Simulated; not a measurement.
# C2H2B at 6 levels of theory: results, times and hardware

C2H2B (SMILES BC#[C-]) has 5 atoms, and is taken here with a charge of −1 and with spin multiplicity 1. A run at the CCSD(T)/def2-TZVPPD level (145 basis functions) finished in 10 s, on 2 threads of an Arm Neoverse V1.

Neighbour distances: C–C 1.26 Å, B–C 1.47 Å, B–H 1.21 Å. Single points, computed with an electronic-structure code. Settings: def2-TZVPPD (145 functions). Hardware for each run: 2 threads of an Arm Neoverse V1.

| Method | Energy (hartree) | Correlation energy (hartree) | HOMO–LUMO gap (eV) | Wall time | Notes |
| --- | --- | --- | --- | --- | --- |
| PBE-D4 | −102.07605 | – | – | 1.1 s |  |
| r²SCAN-D4 | −102.15336 | – | – | 2.0 s |  |
| B3LYP-D4 | −102.24064 | – | – | 1.5 s |  |
| PBE0-D4 | −102.08324 | – | 4.55 | 1.3 s |  |
| ωB97M-V | −102.17842 | – | – | 5.5 s |  |
| CCSD(T) | −101.97890 | −0.44949 | – | 10 s | 3 frozen orbitals |

With matching settings and hardware, r²SCAN-D4 took about 1.8 times as long as PBE-D4, ωB97M-V about 5.0 times and CCSD(T) about 9.1 times.

The CCSD(T) run was launched with `dft run in.yaml --threads 2 --pin off --events-out ev --progress --plain --max-ram 4352MiB`.

Times are wall-clock times, each measured once on a host shared with other jobs, which makes it rough. The program was a development build of December 2026, and later builds may differ in speed. Unless noted, its times include a search for a lower state from other starts. Results belong to these settings; their convergence is not shown here.
